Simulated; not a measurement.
# How long does PBE0 take for Sn2Bi?

Sn2Bi has 3 atoms, and is taken here with a charge of +1 and with spin multiplicity 1. A run at the PBE0-D4/def2-TZVP level (150 basis functions) finished in 3.6 s, on 2 threads of an Arm Neoverse V2, building on an earlier run. Every run below took under ten seconds.

Neighbour distances: Sn–Bi 2.83 Å, Sn–Sn 3.00 Å. Single points, computed with an electronic-structure code. Settings: def2-TZVP (150 functions); no search from other starts; core potential; started from an earlier run. Each run used 2 threads of an Arm Neoverse V2.

| Method | Energy (hartree) | HOMO–LUMO gap (eV) | Wall time |
| --- | --- | --- | --- |
| PBE-D4 | −643.08414 | 0.12 | 2.4 s |
| r²SCAN-D4 | −643.29814 | 0.34 | 4.8 s |
| PBE0-D4 | −643.06006 | 1.53 | 3.6 s |

No ratio to PBE-D4 is drawn for r²SCAN-D4 or PBE0-D4, because of a start from an earlier run.

The PBE0-D4 run was launched with `dft run in.yaml --threads 2 --pin off --events-out ev --progress --plain --max-ram 4352MiB`.

Times are wall-clock times, each measured once on a shared host, where other jobs can slow it. The program was a development build of December 2026, and later builds may differ in speed. Results belong to these settings; their convergence is not shown here.
